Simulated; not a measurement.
The cost of calculations on SnSiNH7O

SnSiNH7O (SMILES N[SiH](O)[SnH3]) has 11 atoms, and is taken here as neutral and with spin multiplicity 1. A run at the CCSD(T)/def2-TZVPP level (252 basis functions) took 3.9 min, on 4 threads of an Arm Neoverse V1. Every run below took under five minutes.

Neighbour distances include: Sn–Si 2.57 Å, Si–O 1.65 Å, Si–N 1.70 Å, Sn–H 1.71 Å. Single points, computed with an electronic-structure code. Settings: core potential. Hardware for each run: 4 threads of an Arm Neoverse V1.

Method     Basis                       Energy (hartree)  Correlation energy (hartree)  HOMO–LUMO gap (eV)  Dipole (D)  Wall time  Notes
PBE-D4     def2-TZVPP (252 functions)  −637.80768        –                             5.33                1.12        2.8 s      also forces
r²SCAN-D4  def2-TZVPP (252 functions)  −638.09921        –                             5.90                1.10        5.5 s      also forces
PBE0-D4    def2-TZVPP (252 functions)  −637.85432        –                             7.26                –           3.4 s
ωB97M-V    def2-TZVPP (252 functions)  −637.98501        –                             10.86               1.02        13 s       also forces
ωB97X-V    def2-TZVPP (252 functions)  −638.00536        –                             11.36               –           9.0 s
B2PLYP     def2-TZVPP (252 functions)  −637.68459        –                             –                   –           6.0 s      11 frozen orbitals
MP2        def2-QZVPP (476 functions)  −637.00190        −1.17622                      –                   –           22 s       11 frozen orbitals
CCSD(T)    def2-TZVPP (252 functions)  −636.78865        −0.98081                      –                   –           3.9 min    11 frozen orbitals

At the same numerical settings on the same kind of machine, r²SCAN-D4/def2-TZVPP took about 2.0 times as long as PBE-D4/def2-TZVPP, and ωB97M-V/def2-TZVPP about 4.7 times. No ratio to PBE-D4/def2-TZVPP is drawn for the other higher levels, since the runs differ in settings.

Neighbour distances at the start include: Sn–Si 2.59 Å, Si–O 1.69 Å, Si–N 1.73 Å, Sn–H 1.73 to 1.74 Å. Geometry optimisations, run with an electronic-structure code. Settings: core potential.

Method     Basis                      Energy (hartree)  Dipole (D)  Wall time  Hardware
PBE-D4     def2-SVP (107 functions)   −637.51997        1.18        50 s       1 thread, Arm Neoverse V2
r²SCAN-D4  def2-SVP (107 functions)   −637.81073        1.14        1.9 min    1 thread, Arm Neoverse V2
PBE0-D4    def2-TZVP (191 functions)  −637.85015        1.01        59 s       4 threads, Arm Neoverse V1

No ratio to PBE-D4/def2-SVP is drawn for r²SCAN-D4/def2-SVP or PBE0-D4/def2-TZVP, because of different hardware or settings or possibly different numbers of steps.

The CCSD(T)/def2-TZVPP run was launched with:
    dft run in.yaml --threads 4 --pin off --events-out ev --progress --plain --max-ram 10444MiB

Each time is the wall time of a single run on a shared host, where other jobs can slow it. The program was a development build of December 2026, and later builds may differ in speed. Unless noted, its times include a search for a lower state from other starts. Results belong to these settings; their convergence is not shown here.
